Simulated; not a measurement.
# Li4WO5: results and run times by method

The system is a crystal of composition Li4WO5. A relaxation of cell and atoms at the r²SCAN+rVV10 level (10 atoms, 10×10×10 k mesh) needed 81 s, on 4 threads of an AMD EPYC (Zen 3). Every run below took under five minutes.

Starting cell: 10 atoms, space group I4/mmm, edges of 11.593 Å, angles of 165.5°, 165.5° and 20.6°, 9.79 Å³ per atom. Relaxation of cell and atoms, computed with an electronic-structure code. Settings: plane waves to 500 eV with PAW; a 10×10×10 k mesh; no spin polarisation. r²SCAN+rVV10 took 81 s on 4 threads of an AMD EPYC (Zen 3). Result: relaxed volume 9.74 Å³/atom, no gap.

Starting cell: 10 atoms, space group I4/mmm, edges of 10.456 Å, angles of 163.9°, 163.9° and 22.8°, 8.78 Å³ per atom. Relaxation of cell and atoms, computed with an electronic-structure code. Further output: fields on a grid. Settings: plane waves to 420 eV with PAW; a 10×10×10 k mesh; no spin polarisation. PBEsol took 2.3 min on 4 threads of an AMD EPYC (Zen 3). Result: relaxed volume 9.79 Å³/atom, no gap.

The r²SCAN+rVV10 run was launched with `dft run input.yaml --threads 4 --pin off --max-ram 4608MiB --backend cpu --events-out ev --progress --plain --runs-dir out`.

Each time is the wall time of a single run on a host shared with other jobs, which makes it rough. The program was a development build of December 2026, and later builds may differ in speed. The results hold for the settings shown, and need not be converged.
